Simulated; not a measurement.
# NaCl at 2 levels of theory: results, times and hardware

The system is a crystal of composition NaCl. A run at the r²SCAN level (8 atoms, 4×4×4 k mesh) needed 73 s, on 1 thread of an Arm Neoverse V1, building on an earlier run. Every run below took under five minutes.

Cell: 8 atoms, space group I-43m, edges of 7.383 Å, angles of 109.5°, 38.72 Å³ per atom. Single points, computed with an electronic-structure code. Settings: no spin polarisation. Each run used 1 thread of an Arm Neoverse V1.
- PBE (plane waves to 420 eV with PAW; 2×2×2 mesh; also forces and stress): 2.2 s; gap 4.84 eV, pressure 0.0 GPa
- r²SCAN (plane waves to 500 eV with PAW; 4×4×4 mesh; started from an earlier run; also bands on a path): 73 s; gap 5.55 eV

No ratio is drawn from the two times, since the runs differ in settings.

The r²SCAN run was launched with `dft run input.yaml --threads 1 --pin off --max-ram 2560MiB --backend cpu --events-out ev --progress --plain --runs-dir out`.

Each time is the wall time of a single run on a shared host, where other jobs can slow it. The program was a development build of December 2026, and later builds may differ in speed. Gaps are read on the k mesh, which can miss the band edges. Results belong to these settings; their convergence is not shown here.
